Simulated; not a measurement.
# How long does CCSDT(Q) take for Al2SiH?

Al2SiH has 4 atoms, and is taken here as neutral and with spin multiplicity 4, which need not be its ground state. A run at the CCSDT(Q)/cc-pVDZ level (59 basis functions) finished in 72 s, on 1 thread of an Arm Neoverse V1. Every run below took under five minutes.

Neighbour distances: Al–Si 2.36 to 2.54 Å, Al–H 1.58 Å. Single points, run with an electronic-structure code. Settings: unrestricted. Each run used 1 thread of an Arm Neoverse V1.

| Method | Basis | Energy (hartree) | Correlation energy (hartree) | Dipole (D) | Wall time | Notes |
| --- | --- | --- | --- | --- | --- | --- |
| PBE | cc-pVDZ (59 functions) | −774.38948 | – | – | 14 s |  |
| revPBE | cc-pVDZ (59 functions) | −774.65187 | – | – | 15 s |  |
| B97M-V | cc-pVDZ (59 functions) | −774.61994 | – | – | 57 s |  |
| r²SCAN | cc-pVDZ (59 functions) | −774.72201 | – | 1.00 | 31 s | also forces |
| HF | cc-pVDZ (59 functions) | −773.22815 | – | – | 3.1 s |  |
| B3LYP | cc-pVDZ (59 functions) | −774.85958 | – | – | 9.5 s |  |
| PBE0 | cc-pVDZ (59 functions) | −774.45794 | – | 0.89 | 11 s | also forces |
| ωB97M-V | cc-pVDZ (59 functions) | −774.74069 | – | 0.26 | 41 s | also forces |
| B2PLYP | cc-pVDZ (59 functions) | −774.43084 | – | – | 9.5 s | 15 frozen orbitals |
| MP2 | cc-pVDZ (59 functions) | −773.38330 | −0.15515 | – | 4.1 s | 15 frozen orbitals |
| RPA@PBE | cc-pVDZ (59 functions) | −773.55609 | −0.35585 | – | 21 s | 15 frozen orbitals |
| CCSD(T) | def2-mTZVP (69 functions) | −773.39874 | −0.17563 | – | 30 s | 15 frozen orbitals |
| CCSDT(Q) | cc-pVDZ (59 functions) | −773.44206 | −0.21392 | – | 72 s | 15 frozen orbitals |

No ratio to PBE/cc-pVDZ is drawn for the higher levels, because of different settings or searches for a lower state. The T1 diagnostic reaches 0.048, so coupled cluster is less dependable here than usual.

Another geometry was used too. Neighbour distances: Al–Si 2.35 to 2.56 Å, Al–H 1.60 Å. The geometry need not be a minimum. Single points, computed with an electronic-structure code. Each run used 1 thread of an Arm Neoverse V1.

| Method | Basis | Energy (hartree) | Wall time | Notes |
| --- | --- | --- | --- | --- |
| PBE | cc-pVDZ (59 functions) | −774.38968 | 27 s | unrestricted |
| MRCISD+Q(5,8) | STO-3G (28 functions) | −764.01637 | 8.5 s | frozen core; restricted open-shell |

No cost ratio is given, since the runs differ in settings.

The CCSDT(Q)/cc-pVDZ run was launched with `dft run in.yaml --threads 1 --pin off --events-out ev --progress --plain --max-ram 2393MiB`.

Times are wall-clock times, each measured once on a host shared with other jobs, which makes it rough. The times of the program are those of a development build of December 2026. Unless noted, its times include a search for a lower state from other starts. The results hold for the settings shown, and need not be converged.
